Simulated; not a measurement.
# The cost of calculations on Sn32HO64

The system is a supercell of composition Sn32HO64 with a charge of −1 per cell. A run at the HSE06 level (97 atoms, 1×1×1 k mesh) took 12 s, on one NVIDIA H100 GPU and 4 threads of an AMD EPYC 7R13 (Zen 3). Every run below took under a minute.

Cell: 97 atoms, edges of 11.626, 11.626 and 13.654 Å, angles of 54°, 54° and 71.9°, 12.45 Å³ per atom. Single points with forces, run with an electronic-structure code. Settings: no spin polarisation. Each one ran with one NVIDIA H100 GPU and 4 threads of an AMD EPYC 7R13 (Zen 3).

| Method | Basis | k mesh | Gap (eV) | Largest force (eV/Å) | Wall time |
| --- | --- | --- | --- | --- | --- |
| PBE | PAW (an earlier set), 420 eV | 1×1×1 shifted | 1.97 | 0.030 | 1.9 s |
| r²SCAN | PAW (an earlier set), 500 eV | 1×1×1 | 3.11 | 0.430 | 2.3 s |
| HSE06 | PAW (an earlier set), 420 eV | 1×1×1 | 3.37 | 0.598 | 12 s |

No ratio to PBE is drawn for r²SCAN or HSE06, since the runs differ in settings. At one k point in this cell, the results of HSE06 may be off.

Times are wall-clock times, each measured once on a shared host, where other jobs can slow it. Other jobs may have used the GPU too. The program was a development build of December 2026, and later builds may differ in speed. Gaps lie between the cell's highest filled and lowest empty level on the k mesh. The results hold for the settings shown, and need not be converged.
